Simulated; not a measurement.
# The cost of calculations on SiN2H2F

SiN2H2F (SMILES [N]=[Si](N)F) has 6 atoms, and is taken here as neutral and with spin multiplicity 2. A run at the r²SCAN-D4/def2-SVP level (70 basis functions) needed 3.0 s, on 1 thread of an Intel Xeon Platinum 8259CL (Cascade Lake).

Neighbour distances: Si–F 1.61 Å, Si–N 1.61 to 1.69 Å, N–H 1.00 to 1.01 Å. Single points, run with an electronic-structure code. Settings: unrestricted. Each one ran with 1 thread of an Intel Xeon Platinum 8259CL (Cascade Lake).

| Method | Basis | Energy (hartree) | Wall time | Notes |
| --- | --- | --- | --- | --- |
| r²SCAN-D4 | def2-SVP (70 functions) | −499.63592 | 3.0 s | no search from other starts |
| HF | STO-3G (26 functions) | −492.20481 | 0.46 s |  |

No cost ratio is given, since the runs differ in settings. ⟨S²⟩ of the unrestricted determinant reaches 1.14, against 0.75 for a pure spin state.

The r²SCAN-D4/def2-SVP run was launched with `dft run input.yaml --threads 1 --pin off --max-ram 2610MiB --events-out events.jsonl --progress --plain --runs-dir runs`.

Each time is the wall time of a single run on a host shared with other jobs, which makes it rough. The times of the program are those of a development build of December 2026. Unless noted, its times include a search for a lower state from other starts. Results belong to these settings; their convergence is not shown here.
